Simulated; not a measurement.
BSiHO: results and run times by method

BSiHO has 4 atoms, and is taken here with a charge of +1 and with spin multiplicity 2. A run at the CCSDT(Q)/cc-pVDZ level (51 basis functions) took 3.7 min, on 1 thread of an Arm Neoverse N1. Every run below took under five minutes.

Neighbour distances: Si–O 1.66 Å, B–O 1.30 Å, B–H 1.20 Å. Single points, computed with an electronic-structure code.

Method         Basis                       Energy (hartree)  Correlation energy (hartree)  Wall time  Hardware                                            Notes
BLYP           cc-pVDZ (51 functions)      −389.83680        –                             4.1 s      1 thread, Arm Neoverse N1                           unrestricted
PBE            cc-pVDZ (51 functions)      −389.57518        –                             3.2 s      1 thread, Arm Neoverse N1                           unrestricted
r²SCAN         cc-pVDZ (51 functions)      −389.75767        –                             8.0 s      1 thread, Arm Neoverse N1                           unrestricted
HF             cc-pVDZ (51 functions)      −388.77006        –                             2.7 s      1 thread, Arm Neoverse N1                           unrestricted
B3LYP          cc-pVDZ (51 functions)      −389.86596        –                             3.1 s      1 thread, Arm Neoverse N1                           unrestricted
PBE0           cc-pVDZ (51 functions)      −389.59764        –                             3.5 s      1 thread, Arm Neoverse N1                           unrestricted
ωB97M-V        cc-pVDZ (51 functions)      −389.79264        –                             16 s       1 thread, Arm Neoverse N1                           unrestricted
B2PLYP         cc-pVDZ (51 functions)      −389.62700        –                             6.0 s      1 thread, Arm Neoverse N1                           7 frozen orbitals; unrestricted
MP2            def2-SVP (51 functions)     −388.91215        −0.31533                      4.6 s      1 thread, Arm Neoverse N1                           no frozen orbitals; unrestricted; also forces
RPA@PBE        cc-pVDZ (51 functions)      −389.26390        −0.52140                      4.6 s      1 thread, Arm Neoverse N1                           7 frozen orbitals; unrestricted
MRCISD+Q(9,9)  cc-pVDZ (51 functions)      −389.10661        –                             40 s       1 thread, Arm Neoverse N1                           frozen core; restricted open-shell
BCCD           cc-pVDZ (51 functions)      −389.10013        −0.33007                      13 s       1 thread, Arm Neoverse N1                           7 frozen orbitals; unrestricted
CCSD(T)        cc-pVDZ (51 functions)      −389.11281        −0.34275                      13 s       1 thread, Arm Neoverse N1                           7 frozen orbitals; unrestricted
CCSD(T)        def2-TZVPP (118 functions)  −389.23746        −0.41487                      20 s       1 × NVIDIA H100 + 2 threads, AMD EPYC 7R13 (Zen 3)  7 frozen orbitals; unrestricted
CCSDT(Q)       cc-pVDZ (51 functions)      −389.11560        −0.34554                      3.7 min    1 thread, Arm Neoverse N1                           7 frozen orbitals; unrestricted

No ratio to PBE/cc-pVDZ is drawn for the higher levels, because of different hardware or settings or searches for a lower state. CCSDT(Q)/cc-pVDZ lies 2.79 millihartree below CCSD(T)/cc-pVDZ. The T1 diagnostic reaches 0.055, so coupled cluster is less dependable here than usual.

The CCSDT(Q)/cc-pVDZ run was launched with:
    dft run in.yaml --threads 1 --pin off --events-out ev --progress --plain --max-ram 2393MiB

Each time is the wall time of a single run on a shared host, where other jobs can slow it. Other jobs may have used the GPU too. The times of the program are those of a development build of December 2026. Unless noted, its times include a search for a lower state from other starts. Results belong to these settings; their convergence is not shown here.
